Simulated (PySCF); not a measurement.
# C11H6BrNS2: results and run times by method

C11H6BrNS2 (SMILES Brc1ccc(-c2nc3ccccc3s2)s1) has 21 atoms, and is taken here as neutral and with spin multiplicity 1. An NMR calculation at the B3LYP/pcSseg-1 level (323 basis functions) needed 4.5 min in PySCF, on 1 thread of an Intel Xeon Platinum 8375C (Ice Lake).

Neighbour distances include: C–Br 1.87 Å, C–S 1.73 to 1.78 Å, C–N 1.28 to 1.36 Å, C–C 1.36 to 1.42 Å. NMR calculations, run with PySCF 2.14.0 (with in-house routines). Settings: pcSseg-1 (323 functions); density fitting. Hardware for each run: 1 thread of an Intel Xeon Platinum 8375C (Ice Lake).
- PBE: 5.7 min; mean C shielding 44.2 ppm, mean H shielding 24.01 ppm, HOMO–LUMO gap 2.73 eV
- B3LYP: 4.5 min; mean C shielding 39.7 ppm, mean H shielding 24.20 ppm, HOMO–LUMO gap 3.95 eV
- PBE0 (also fields on a grid): 4.5 min; mean C shielding 45.9 ppm, mean H shielding 23.93 ppm, HOMO–LUMO gap 4.29 eV

No ratio to PBE is drawn for B3LYP or PBE0, because of different settings or possibly different loads on the hosts. A busy host probably lengthened the runs of PBE, B3LYP and PBE0.

Each time is the wall time of a single run on a shared host, where other jobs can slow it. The results hold for the settings shown, and need not be converged.
